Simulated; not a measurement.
# What PBE and CCSD(T) cost for C2H4Br

C2H4Br has 7 atoms, and is taken here with a charge of −1 and with spin multiplicity 1. A run at the CCSD(T)/def2-TZVPPD level (199 basis functions) finished in 2.0 min, on 2 threads of an Arm Neoverse V1. Every run below took under five minutes.

Neighbour distances: C–C 1.33 Å, Br–H 1.58 Å, C–H 1.10 Å. No bond of normal length joins C2H3 and HBr, which come within 2.49 Å. Single points, computed with an electronic-structure code. Settings: def2-TZVPPD (199 functions). Each one ran with 2 threads of an Arm Neoverse V1.

| Method | Energy (hartree) | Correlation energy (hartree) | HOMO–LUMO gap (eV) | Wall time | Notes |
| --- | --- | --- | --- | --- | --- |
| PBE-D4 | −2652.24739 | – | – | 2.7 s |  |
| r²SCAN-D4 | −2652.66756 | – | – | 5.5 s |  |
| B3LYP-D4 | −2652.78001 | – | – | 4.1 s |  |
| PBE0-D4 | −2652.33455 | – | 3.79 | 3.8 s |  |
| ωB97M-V | −2652.53325 | – | – | 14 s |  |
| CCSD(T) | −2651.10322 | −0.71252 | – | 2.0 min | 11 frozen orbitals |

With matching settings and hardware, r²SCAN-D4 took about 2.0 times as long as PBE-D4, ωB97M-V about 5.0 times and CCSD(T) about 45 times.

The CCSD(T) run was launched with `dft run in.yaml --threads 2 --pin off --events-out ev --progress --plain --max-ram 4352MiB`.

Each time is the wall time of a single run on a host shared with other jobs, which makes it rough. The program was a development build of December 2026, and later builds may differ in speed. Unless noted, its times include a search for a lower state from other starts. The results hold for the settings shown, and need not be converged.
